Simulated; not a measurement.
# AsNH2: results and run times by method

AsNH2 has 4 atoms, and is taken here as neutral and with spin multiplicity 3, which need not be its ground state. A run at the CCSDT(Q)/cc-pVDZ level (51 basis functions) finished in 24 s, on 1 thread of an Arm Neoverse V1.

Neighbour distances: As–N 1.64 Å, As–H 1.52 Å. Single points, computed with an electronic-structure code. Settings: cc-pVDZ (51 functions). Hardware for each run: 1 thread of an Arm Neoverse V1.

| Method | Energy (hartree) | Correlation energy (hartree) | Dipole (D) | Wall time | Notes |
| --- | --- | --- | --- | --- | --- |
| PBE | −2291.20002 | – | – | 3.7 s | unrestricted |
| r²SCAN | −2291.56572 | – | 2.76 | 4.0 s | unrestricted; also forces |
| HF | −2289.61227 | – | – | 1.1 s | unrestricted |
| B3LYP | −2291.64263 | – | – | 2.1 s | unrestricted |
| CAM-B3LYP | −2291.69333 | – | – | 2.5 s | unrestricted |
| HSE06 | −2291.26544 | – | – | 2.2 s | unrestricted |
| B2PLYP | −2291.12047 | – | – | 2.8 s | 15 frozen orbitals; unrestricted |
| RPA@PBE | −2290.00451 | −0.42764 | – | 6.5 s | 15 frozen orbitals; unrestricted |
| SC-NEVPT2(2,6) | −2289.83357 | – | – | 9.0 s | frozen core; restricted open-shell; also forces |
| CCSD(T) | −2289.88444 | −0.27217 | – | 8.0 s | 15 frozen orbitals; unrestricted; also forces |
| CCSDT(Q) | −2289.88653 | −0.27425 | – | 24 s | 15 frozen orbitals; unrestricted |

No ratio to PBE is drawn for the higher levels, because of different settings or searches for a lower state. CCSDT(Q) lies 2.09 millihartree below CCSD(T).

The CCSDT(Q) run was launched with `dft run in.yaml --threads 1 --pin off --events-out ev --progress --plain --max-ram 2393MiB`.

Each time is the wall time of a single run on a host shared with other jobs, which makes it rough. The program was a development build of December 2026, and later builds may differ in speed. Unless noted, its times include a search for a lower state from other starts. Results belong to these settings; their convergence is not shown here.
